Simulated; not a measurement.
# Timings for Ag4H4: PBE, RPA@PBE and more

Ag4H4 has 8 atoms, and is taken here with a charge of +1 and with spin multiplicity 2. A run at the RPA@PBE/def2-TZVP level (184 basis functions) took 19 s, on 4 threads of an Intel Xeon at 2.5 GHz, building on an earlier run. Every run below took under a minute.

Neighbour distances: Ag–Ag 2.72 to 3.48 Å, Ag–H 1.75 to 1.79 Å. Single points, computed with an electronic-structure code. Settings: def2-TZVP (184 functions); unrestricted; no search from other starts; core potential; started from an earlier run. Each one ran with 4 threads of an Intel Xeon at 2.5 GHz.

| Method | Energy (hartree) | Correlation energy (hartree) | Wall time | Notes |
| --- | --- | --- | --- | --- |
| PBE-D4 | −590.18539 | – | 10 s | also forces |
| r²SCAN-D4 | −590.33647 | – | 17 s |  |
| HF | −586.49774 | – | 11 s |  |
| PBE0-D4 | −590.09987 | – | 17 s |  |
| r²SCANh-D4 | −590.26469 | – | 22 s |  |
| B2PLYP | −589.51895 | – | 22 s | no frozen orbitals |
| MP2 | −588.51398 | −2.01623 | 12 s | no frozen orbitals |
| RPA@PBE | −589.06004 | −2.66410 | 19 s | no frozen orbitals |

No ratio to PBE-D4 is drawn for the higher levels, since the runs differ in settings.

The RPA@PBE run was launched with `dft run in.yaml --threads 4 --pin off --events-out ev --progress --plain --max-ram 4787MiB`.

Times are wall-clock times, each measured once on a host shared with other jobs, which makes it rough. The times of the program are those of a development build of December 2026. The results hold for the settings shown, and need not be converged.
